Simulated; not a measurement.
# How long does CCSD(T) take for C2H4BN?

C2H4BN has 8 atoms, and is taken here as neutral and with spin multiplicity 1. A run at the CCSD(T)/def2-TZVPP level (180 basis functions) took 38 s, on 2 threads of an Arm Neoverse V1. Every run below took under a minute.

Neighbour distances: C–N 1.32 Å, B–C 1.32 to 1.47 Å, N–H 1.01 Å, C–H 1.07 to 1.09 Å. Single points, run with an electronic-structure code. Settings: def2-TZVPP (180 functions). Each one ran with 2 threads of an Arm Neoverse V1.
- PBE-D4: 1.7 s; energy −157.96198 hartree
- r²SCAN-D4: 3.0 s; energy −158.06829 hartree
- B3LYP-D4: 2.2 s; energy −158.18216 hartree
- PBE0-D4: 2.0 s; energy −157.96494 hartree, HOMO–LUMO gap 3.47 eV
- ωB97M-V: 6.5 s; energy −158.08546 hartree
- CCSD(T) (4 frozen orbitals): 38 s; energy −157.80809 hartree, correlation energy −0.68752 hartree

With matching settings and hardware, r²SCAN-D4 took about 1.8 times as long as PBE-D4, ωB97M-V about 3.8 times and CCSD(T) about 22 times.

The CCSD(T) run was launched with `dft run in.yaml --threads 2 --pin off --events-out ev --progress --plain --max-ram 4352MiB`.

Times are wall-clock times, each measured once on a host shared with other jobs, which makes it rough. The program was a development build of December 2026, and later builds may differ in speed. Unless noted, its times include a search for a lower state from other starts. The results hold for the settings shown, and need not be converged.
